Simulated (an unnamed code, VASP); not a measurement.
Zr7TiO15 at 3 levels of theory: results, times and hardware

The system is a supercell of composition Zr7TiO15 with a charge of +2 per cell. A run at the HSE06 level (23 atoms, 1×1×1 shifted k mesh) finished in 5.0 s in the unnamed code, on 8 threads of an AMD EPYC 9R45 (Zen 5).

Cell: 23 atoms, edges of 7.358 Å, angles of 121°, 121° and 88.2°, 12.05 Å³ per atom. Single points with forces, computed with the unnamed code. Settings: no spin polarisation. Hardware for each run: 8 threads of an AMD EPYC 9R45 (Zen 5).

Method  Basis                         k mesh         Gap (eV)  Largest force (eV/Å)  Wall time
PBE     PAW (an earlier set), 420 eV  2×2×2 shifted  3.55      0.256                 1.1 s
r²SCAN  PAW (an earlier set), 500 eV  1×1×1 shifted  4.10      0.112                 1.2 s
HSE06   PAW (an earlier set), 420 eV  1×1×1 shifted  5.24      0.300                 5.0 s

No ratio to PBE is drawn for r²SCAN or HSE06, since the runs differ in settings.

The cell is the same as above. Single point with forces and stress, run with VASP 6.6.1. Settings: plane waves to 520 eV with PAW (O, Ti_sv, Zr_sv); a 1×1×1 shifted k mesh; no spin polarisation; symmetry off; HSE06 (PRECFOCK = Fast) on one NVIDIA H100 GPU and 1 MPI rank on an AMD EPYC 7R13 (Zen 3). Result: largest force 0.215 eV/Å.

The HSE06 (unnamed code) run was launched with:
    dft run input.yaml --threads 8 --pin off --max-ram 18841MiB --backend cpu --events-out ev --progress --plain --runs-dir out

Each time is the wall time of a single run on a shared host, where other jobs can slow it. The times of the unnamed code are those of a development build of December 2026. Gaps lie between the cell's highest filled and lowest empty level on the k mesh. The 1×1×1 mesh is coarse, and a denser one would cost more. Results belong to these settings; their convergence is not shown here.
